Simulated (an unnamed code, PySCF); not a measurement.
# C5H5BCl2 at 4 levels of theory: results, times and hardware

C5H5BCl2 (SMILES ClB(Cl)C1=CC=CC1) has 13 atoms, and is taken here as neutral and with spin multiplicity 1. A run at the CCSD(T)/def2-SVP level (145 basis functions) took 8.1 s in the unnamed code, on 4 threads of an AMD EPYC 9R45 (Zen 5).

Neighbour distances: B–Cl 1.77 Å, C–C 1.36 to 1.51 Å, B–C 1.52 Å, C–H 1.09 to 1.11 Å. Single points, computed with the unnamed code. Hardware for each run: 4 threads of an AMD EPYC 9R45 (Zen 5).
- MP2 (def2-TZVPP, 340 functions; 16 frozen orbitals): 4.2 s; energy −1137.36835 hartree, correlation energy −1.26593 hartree
- CCSD(T) (def2-SVP, 145 functions; 16 frozen orbitals): 8.1 s; energy −1136.66018 hartree, correlation energy −1.10264 hartree

No cost ratio is given, since the runs differ in settings.

Neighbour distances: B–Cl 1.77 Å, C–C 1.36 to 1.51 Å, B–C 1.52 Å, C–H 1.09 to 1.11 Å. NMR calculation, computed with PySCF 2.14.0 (with in-house routines). Settings: pcSseg-1 (175 functions); density fitting; continuum solvent, cyclohexane; PBE0. Result: mean C shielding 49.6 ppm, mean H shielding 25.27 ppm, HOMO–LUMO gap 4.82 eV.

Another geometry was used too. Neighbour distances: B–Cl 1.73 Å, C–C 1.35 to 1.51 Å, B–C 1.53 Å, C–H 1.07 to 1.09 Å. Single point, computed with the unnamed code. Settings: def2-SVP (145 functions); no search from other starts. r²SCAN-D4 took 0.66 s on 4 threads of an AMD EPYC 9R45 (Zen 5). Result: energy −1138.22863 hartree.

The CCSD(T)/def2-SVP run was launched with `dft run input.yaml --threads 4 --pin off --max-ram 7830MiB --events-out events.jsonl --progress --plain --runs-dir runs`.

Each time is the wall time of a single run on a host shared with other jobs, which makes it rough. The times of the unnamed code are those of a development build of December 2026. Unless noted, its times include a search for a lower state from other starts. The results hold for the settings shown, and need not be converged.
